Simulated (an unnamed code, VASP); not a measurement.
# RhSbSe3: PBEsol and r²SCAN

The system is a crystal of composition RhSbSe3. A relaxation of cell and atoms at the r²SCAN+rVV10 level (10 atoms, 4×4×4 k mesh) needed 2.6 min in the unnamed code, on 4 threads of an Arm Neoverse V1.

Starting cell: 10 atoms, space group R-3, edges of 7.526 Å, angles of 50.8°, 23.59 Å³ per atom. Relaxation of cell and atoms, computed with the unnamed code. Further output: fields on a grid. Settings: plane waves to 500 eV with PAW; a 4×4×4 k mesh; no spin polarisation. r²SCAN+rVV10 took 2.6 min on 4 threads of an Arm Neoverse V1. Result: relaxed volume 24.45 Å³/atom, gap 0.34 eV.

The cell is the same as at the start above. Single point with forces and stress, run with VASP 6.6.1. Settings: plane waves to 500 eV with PAW (Rh_pv, Sb, Se); a 4×4×4 k mesh; no spin polarisation; PBEsol. Result: gap 0.07 eV, pressure 0.1 GPa, largest force 0.030 eV/Å.

The r²SCAN+rVV10 run was launched with `dft run input.yaml --threads 4 --pin off --max-ram 4608MiB --backend cpu --events-out ev --progress --plain --runs-dir out`.

Times are wall-clock times, each measured once on a host shared with other jobs, which makes it rough. The unnamed code was a development build of December 2026, and later builds may differ in speed. Gaps are read on the k mesh, which can miss the band edges. The results hold for the settings shown, and need not be converged.
